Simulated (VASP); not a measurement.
Timings for Sr2NiN2: PBEsol and r²SCAN

The system is a periodic cell of composition Sr2NiN2. A run at the r²SCAN level (5 atoms, 8×8×8 k mesh) finished in 23 min in VASP, with 1 MPI rank on an AMD EPYC (Zen 5).

Cell: 5 atoms, edges of 3.852, 3.852 and 6.805 Å, angles of 106.4°, 106.4° and 90°, 18.50 Å³ per atom. Single points with forces, stress and populations, computed with VASP 6.6.1. Settings: an 8×8×8 k mesh; spin-polarised. Each run used 1 MPI rank on an AMD EPYC (Zen 5).

Method  Basis                       Gap (eV)  Pressure (GPa)  Largest force (eV/Å)  Net moment (μB)  Wall time
PBEsol  PAW (N, Ni, Sr_sv), 600 eV  none      −3.5            0.242                 1.95             6.1 min
r²SCAN  PAW (N, Ni, Sr_sv), 660 eV  0.63      −1.2            0.219                 2.00             23 min

No cost ratio is given, since the runs differ in settings. The time of r²SCAN includes a first step with PBE, which took 6.5 min.

Each step of the r²SCAN run was launched with:
    mpirun -np 1 vasp_std > vasp.out

Each time is the wall time of a single run on a host shared with other jobs, which makes it rough. Gaps are read on the k mesh, which can miss the band edges. The results hold for the settings shown, and need not be converged.
